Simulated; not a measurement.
# How long does CCSD(T) take for AlBSiH4Se?

AlBSiH4Se (SMILES [AlH2][B]1[SiH2][Se]1) has 8 atoms, and is taken here as neutral and with spin multiplicity 1. A run at the CCSD(T)/def2-TZVPP level (219 basis functions) took 1.8 min, on 2 threads of an Arm Neoverse V2. Every run below took under five minutes.

Neighbour distances include: Si–Se 2.28 Å, B–Se 1.93 Å, B–Si 1.96 Å, Al–B 2.08 Å. Single points, run with an electronic-structure code. Hardware for each run: 2 threads of an Arm Neoverse V2.

| Method | Basis | Energy (hartree) | Correlation energy (hartree) | HOMO–LUMO gap (eV) | Dipole (D) | Wall time | Notes |
| --- | --- | --- | --- | --- | --- | --- | --- |
| LDA | def2-TZVPP (219 functions) | −2954.79565 | – | 2.71 | – | 1.6 s |  |
| revPBE-D4 | def2-TZVPP (219 functions) | −2960.44225 | – | 2.80 | – | 2.8 s |  |
| B97M-V | def2-TZVPP (219 functions) | −2960.18940 | – | 3.16 | – | 13 s |  |
| r²SCAN-D4 | def2-TZVPP (219 functions) | −2960.65793 | – | 3.12 | 0.88 | 6.5 s | also forces |
| HSE06-D4 | def2-TZVPP (219 functions) | −2960.17553 | – | 3.85 | – | 4.8 s |  |
| LC-ωPBE | def2-TZVPP (219 functions) | −2960.20221 | – | 9.22 | – | 3.8 s |  |
| PBE0-D4 | def2-TZVPP (219 functions) | −2960.18753 | – | 4.62 | – | 4.4 s |  |
| B2PLYP | def2-TZVPP (219 functions) | −2960.09164 | – | – | – | 7.5 s | 20 frozen orbitals |
| MP2 | def2-QZVPP (406 functions) | −2958.66730 | −0.88757 | – | – | 25 s | 20 frozen orbitals |
| RPA@PBE | def2-TZVPP (219 functions) | −2958.63344 | −0.97645 | – | – | 6.0 s | 20 frozen orbitals |
| CCSD(T) | def2-TZVPP (219 functions) | −2958.34731 | −0.63111 | – | – | 1.8 min | 20 frozen orbitals |

With matching settings and hardware, B2PLYP/def2-TZVPP took about 4.6 times as long as LDA/def2-TZVPP, RPA@PBE/def2-TZVPP about 3.6 times and CCSD(T)/def2-TZVPP about 65 times. No ratio to LDA/def2-TZVPP is drawn for r²SCAN-D4/def2-TZVPP or MP2/def2-QZVPP, since the runs differ in settings.

The CCSD(T)/def2-TZVPP run was launched with `dft run in.yaml --threads 2 --pin off --events-out ev --progress --plain --max-ram 4352MiB`.

Each time is the wall time of a single run on a shared host, where other jobs can slow it. The program was a development build of December 2026, and later builds may differ in speed. Unless noted, its times include a search for a lower state from other starts. Results belong to these settings; their convergence is not shown here.
